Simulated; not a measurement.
What r²SCAN and CCSD(T) cost for GeSiNH6

GeSiNH6 (SMILES N[SiH2][GeH2]) has 9 atoms, and is taken here as neutral and with spin multiplicity 2. A run at the CCSD(T)/def2-SVP level (94 basis functions) took 15 s, on 2 threads of an Intel Xeon Platinum 8259CL (Cascade Lake). Every run below took under a minute.

Neighbour distances include: Ge–Si 2.39 Å, Si–N 1.75 Å, Ge–H 1.56 Å, Si–H 1.51 to 1.52 Å. Single points, computed with an electronic-structure code. Settings: unrestricted. Each one ran with 2 threads of an Intel Xeon Platinum 8259CL (Cascade Lake).

Method   Basis                       Energy (hartree)  Correlation energy (hartree)  Dipole (D)  Wall time  Notes
PBE0     def2-TZVPD (188 functions)  −2424.42227       –                             1.54        8.7 s      also forces
MP2      def2-TZVPP (205 functions)  −2422.85822       −0.58366                      –           6.3 s      15 frozen orbitals
CCSD(T)  def2-SVP (94 functions)     −2422.37707       −0.54179                      –           15 s       15 frozen orbitals

No ratio to PBE0/def2-TZVPD is drawn for MP2/def2-TZVPP or CCSD(T)/def2-SVP, since the runs differ in settings.

Another geometry was used too. Neighbour distances include: Ge–Si 2.38 Å, Si–N 1.72 Å, Ge–H 1.56 Å, Si–H 1.46 to 1.47 Å. Single point, computed with an electronic-structure code. Settings: def2-SVP (94 functions); unrestricted; no search from other starts. r²SCAN-D4 took 2.6 s on 2 threads of an Intel Xeon Platinum 8259CL (Cascade Lake). Result: energy −2424.36559 hartree.

The CCSD(T)/def2-SVP run was launched with:
    dft run input.yaml --threads 2 --pin off --max-ram 4350MiB --events-out events.jsonl --progress --plain --runs-dir runs

Each time is the wall time of a single run on a shared host, where other jobs can slow it. The program was a development build of December 2026, and later builds may differ in speed. Unless noted, its times include a search for a lower state from other starts. Results belong to these settings; their convergence is not shown here.
